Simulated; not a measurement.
# How long does r²SCAN take for C2H3BGa?

C2H3BGa has 7 atoms, and is taken here with a charge of +1 and with spin multiplicity 1. A run at the r²SCAN-D4/def2-SVP level (89 basis functions) took 1.4 s, on 2 threads of an Intel Xeon Platinum 8259CL (Cascade Lake). Every run below took under ten seconds.

Neighbour distances include: Ga–C 2.39 Å, C–C 1.36 Å, B–C 1.50 to 1.61 Å, C–H 1.07 to 1.21 Å. Single points, run with an electronic-structure code. Each run used 2 threads of an Intel Xeon Platinum 8259CL (Cascade Lake).
- r²SCAN-D4 (def2-SVP, 89 functions; no search from other starts): 1.4 s; energy −2026.95969 hartree
- HF (STO-3G, 36 functions): 0.83 s; energy −2001.41605 hartree

No cost ratio is given, since the runs differ in settings.

The r²SCAN-D4/def2-SVP run was launched with `dft run input.yaml --threads 2 --pin off --max-ram 4350MiB --events-out events.jsonl --progress --plain --runs-dir runs`.

Each time is the wall time of a single run on a host shared with other jobs, which makes it rough. The program was a development build of December 2026, and later builds may differ in speed. Unless noted, its times include a search for a lower state from other starts. Results belong to these settings; their convergence is not shown here.
